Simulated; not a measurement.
# C2H6BFS at 8 levels of theory: results, times and hardware

C2H6BFS (SMILES CB(S)CF) has 11 atoms, and is taken here as neutral and with spin multiplicity 1. A run at the CCSD(T)/def2-TZVPP level (250 basis functions) took 2.7 min, on 4 threads of an Arm Neoverse V1.

Neighbour distances include: B–S 1.79 Å, C–F 1.39 Å, B–C 1.56 to 1.57 Å, S–H 1.35 Å. Single points, computed with an electronic-structure code. Each one ran with 4 threads of an Arm Neoverse V1.

| Method | Basis | Energy (hartree) | Correlation energy (hartree) | HOMO–LUMO gap (eV) | Dipole (D) | Wall time | Notes |
| --- | --- | --- | --- | --- | --- | --- | --- |
| PBE-D4 | def2-TZVPP (250 functions) | −602.42431 | – | 5.24 | 1.17 | 2.4 s | also forces |
| r²SCAN-D4 | def2-TZVPP (250 functions) | −602.70536 | – | 5.84 | 1.17 | 4.6 s | also forces |
| PBE0-D4 | def2-TZVPP (250 functions) | −602.47676 | – | 7.41 | – | 2.8 s |  |
| ωB97M-V | def2-TZVPP (250 functions) | −602.73187 | – | 11.65 | 1.25 | 11 s | also forces |
| ωB97X-V | def2-TZVPP (250 functions) | −602.71734 | – | 11.99 | – | 7.5 s |  |
| B2PLYP | def2-TZVPP (250 functions) | −602.55465 | – | – | – | 5.5 s | 9 frozen orbitals |
| MP2 | def2-QZVPP (478 functions) | −601.97407 | −0.94059 | – | – | 35 s | 9 frozen orbitals |
| CCSD(T) | def2-TZVPP (250 functions) | −601.96986 | −0.95654 | – | – | 2.7 min | 9 frozen orbitals |

On like hardware and at like settings, r²SCAN-D4/def2-TZVPP took about 1.9 times as long as PBE-D4/def2-TZVPP, and ωB97M-V/def2-TZVPP about 4.4 times. No ratio to PBE-D4/def2-TZVPP is drawn for the other higher levels, since the runs differ in settings.

The CCSD(T)/def2-TZVPP run was launched with `dft run in.yaml --threads 4 --pin off --events-out ev --progress --plain --max-ram 10444MiB`.

Times are wall-clock times, each measured once on a shared host, where other jobs can slow it. The program was a development build of December 2026, and later builds may differ in speed. Unless noted, its times include a search for a lower state from other starts. The results hold for the settings shown, and need not be converged.
